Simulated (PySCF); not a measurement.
# How long does PBE0 take for C6H11N?

C6H11N (SMILES C#CCCN(C)C) has 18 atoms, and is taken here as neutral and with spin multiplicity 1. An NMR calculation at the PBE0/pcSseg-1 level (174 basis functions) needed 46 s in PySCF, on 1 thread of an Intel Xeon at 2.7 GHz. Every run below took under a minute.

Neighbour distances: C–N 1.45 Å, C–C 1.20 to 1.54 Å, C–H 1.05 to 1.10 Å. NMR calculations with field gradients, run with PySCF 2.14.0 (with in-house routines). Settings: density fitting. Hardware for each run: 1 thread of an Intel Xeon at 2.7 GHz.

| Method | Basis | Mean C shielding (ppm) | Mean H shielding (ppm) | HOMO–LUMO gap (eV) | Wall time | Notes |
| --- | --- | --- | --- | --- | --- | --- |
| PBE0 | pcSseg-1 (174 functions) | 128.8 | 29.40 | 7.25 | 46 s | also fields on a grid |
| ωB97X | cc-pVDZ (153 functions) | 146.6 | 29.63 | 11.98 | 35 s |  |

No cost ratio is given, since the runs differ in settings.

Each time is the wall time of a single run on a shared host, where other jobs can slow it. Results belong to these settings; their convergence is not shown here.
